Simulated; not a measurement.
# AlNH5S at 4 levels of theory: results, times and hardware

AlNH5S (SMILES [NH2][AlH2-][SH]) has 8 atoms, and is taken here with a charge of −1 and with spin multiplicity 1. A run at the CCSD(T)/def2-SVPD level (111 basis functions) took 9.0 s, on 2 threads of an Arm Neoverse N1. Every run below took under ten seconds.

Neighbour distances include: Al–S 2.36 Å, Al–N 1.86 Å, S–H 1.35 Å, Al–H 1.63 Å. Single points, computed with an electronic-structure code. Each run used 2 threads of an Arm Neoverse N1.
- PBE0 (def2-TZVPD, 171 functions; also forces): 5.7 s; energy −698.22311 hartree, HOMO–LUMO gap 5.27 eV
- MP2 (def2-TZVPPD, 221 functions; 11 frozen orbitals): 6.0 s; energy −697.47306 hartree, correlation energy −0.51482 hartree
- CCSD(T) (def2-SVPD, 111 functions; 11 frozen orbitals): 9.0 s; energy −697.16373 hartree, correlation energy −0.48372 hartree

No ratio to PBE0/def2-TZVPD is drawn for MP2/def2-TZVPPD or CCSD(T)/def2-SVPD, since the runs differ in settings.

Another geometry was used too. Neighbour distances include: Al–S 2.28 Å, Al–N 1.82 Å, S–H 1.32 Å, Al–H 1.59 Å. Single point, run with an electronic-structure code. Settings: def2-SVPD (111 functions); no search from other starts. r²SCAN-D4 took 2.8 s on 2 threads of an Arm Neoverse N1. Result: energy −698.17697 hartree.

The CCSD(T)/def2-SVPD run was launched with `dft run input.yaml --threads 2 --pin off --max-ram 4350MiB --events-out events.jsonl --progress --plain --runs-dir runs`.

Each time is the wall time of a single run on a host shared with other jobs, which makes it rough. The times of the program are those of a development build of December 2026. Unless noted, its times include a search for a lower state from other starts. Results belong to these settings; their convergence is not shown here.
